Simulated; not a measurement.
# C5H6FN at 3 levels of theory: results, times and hardware

C5H6FN (SMILES Cc1c[nH]cc1F) has 13 atoms, and is taken here as neutral and with spin multiplicity 1. A run at the CCSD(T)/def2-SVP level (128 basis functions) took 54 s, on 2 threads of an Intel Xeon at 2.5 GHz (Skylake/Cascade Lake). Every run below took under a minute.

Neighbour distances include: C–F 1.34 Å, C–N 1.37 to 1.38 Å, C–C 1.38 to 1.49 Å, N–H 1.01 Å. Single points, computed with an electronic-structure code. Each one ran with 2 threads of an Intel Xeon at 2.5 GHz (Skylake/Cascade Lake).
- MP2 (def2-TZVPP, 301 functions; 7 frozen orbitals): 31 s; energy −348.08808 hartree, correlation energy −1.25951 hartree
- CCSD(T) (def2-SVP, 128 functions; 7 frozen orbitals): 54 s; energy −347.52460 hartree, correlation energy −1.09214 hartree

No ratio is drawn from the two times, since the runs differ in settings.

Another geometry was used too. Neighbour distances include: C–F 1.35 Å, C–N 1.36 Å, C–C 1.37 to 1.49 Å, N–H 1.01 Å. Single point, run with an electronic-structure code. Settings: def2-SVP (128 functions); no search from other starts. r²SCAN-D4 took 5.7 s on 2 threads of an Intel Xeon at 2.5 GHz (Skylake/Cascade Lake). Result: energy −348.27482 hartree, HOMO–LUMO gap 5.59 eV.

The CCSD(T)/def2-SVP run was launched with `dft run input.yaml --threads 2 --pin off --max-ram 5220MiB --events-out events.jsonl --progress --plain --runs-dir runs`.

Each time is the wall time of a single run on a host shared with other jobs, which makes it rough. The program was a development build of December 2026, and later builds may differ in speed. Unless noted, its times include a search for a lower state from other starts. The results hold for the settings shown, and need not be converged.
